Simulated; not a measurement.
# The cost of calculations on CsAg3Cu

The system is a crystal of composition CsAg3Cu. A run at the r²SCAN level (5 atoms, 6×6×8 k mesh) finished in 44 s, on 1 thread of an Arm Neoverse V2. Every run below took under five minutes.

Cell: 5 atoms, space group P-6m2, edges of 5.843, 5.843 and 4.330 Å, angles of 90°, 90° and 120°, 25.60 Å³ per atom. Single points with forces and stress, run with an electronic-structure code. Settings: a 6×6×8 k mesh; no spin polarisation. Each one ran with 1 thread of an Arm Neoverse V2.
- PBE (plane waves to 420 eV with PAW; also bands on a path, DOS, Bader charges, populations and fields on a grid): 1.9 min; no gap, pressure 0.0 GPa, largest force 0.000 eV/Å
- r²SCAN (plane waves to 500 eV with PAW): 44 s; no gap, pressure −1.7 GPa, largest force 0.057 eV/Å

No ratio is drawn from the two times, since the runs differ in settings.

The r²SCAN run was launched with `dft run input.yaml --threads 1 --pin off --max-ram 2560MiB --backend cpu --events-out ev --progress --plain --runs-dir out`.

Each time is the wall time of a single run on a host shared with other jobs, which makes it rough. The program was a development build of December 2026, and later builds may differ in speed. Results belong to these settings; their convergence is not shown here.
